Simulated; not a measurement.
Sn2H2O3Cl2: results and run times by method

Sn2H2O3Cl2 has 9 atoms, and is taken here as neutral and with spin multiplicity 1. A run at the CCSD(T)/def2-SVP level (140 basis functions) took 2.1 min, on 2 threads of an Intel Xeon at 2.5 GHz (Skylake/Cascade Lake).

Neighbour distances: Sn–Sn 3.15 Å, Sn–Cl 2.34 to 2.52 Å, Sn–O 1.97 to 2.35 Å, O–H 0.98 to 0.99 Å. Single points, computed with an electronic-structure code. Settings: core potential. Hardware for each run: 2 threads of an Intel Xeon at 2.5 GHz (Skylake/Cascade Lake).

Method   Basis                       Energy (hartree)  Correlation energy (hartree)  HOMO–LUMO gap (eV)  Dipole (D)  Wall time  Notes
PBE0     def2-SVPD (203 functions)   −1575.10116       –                             5.12                2.92        26 s       also forces
MP2      def2-TZVPP (305 functions)  −1573.50833       −1.74116                      –                   –           44 s       21 frozen orbitals
CCSD(T)  def2-SVP (140 functions)    −1572.24478       −1.10705                      –                   –           2.1 min    21 frozen orbitals

No ratio to PBE0/def2-SVPD is drawn for MP2/def2-TZVPP or CCSD(T)/def2-SVP, since the runs differ in settings.

Another geometry was used too. Neighbour distances: Sn–Sn 3.33 Å, Sn–Cl 2.21 to 2.32 Å, Sn–O 1.83 to 2.56 Å, O–H 0.96 Å. Single point, computed with an electronic-structure code. Settings: def2-SVP (140 functions); no search from other starts; core potential. r²SCAN-D4 took 6.0 s on 2 threads of an Intel Xeon at 2.5 GHz (Skylake/Cascade Lake). Result: energy −1575.56143 hartree.

The CCSD(T)/def2-SVP run was launched with:
    dft run input.yaml --threads 2 --pin off --max-ram 4350MiB --events-out events.jsonl --progress --plain --runs-dir runs

Each time is the wall time of a single run on a host shared with other jobs, which makes it rough. The times of the program are those of a development build of December 2026. Unless noted, its times include a search for a lower state from other starts. The results hold for the settings shown, and need not be converged.
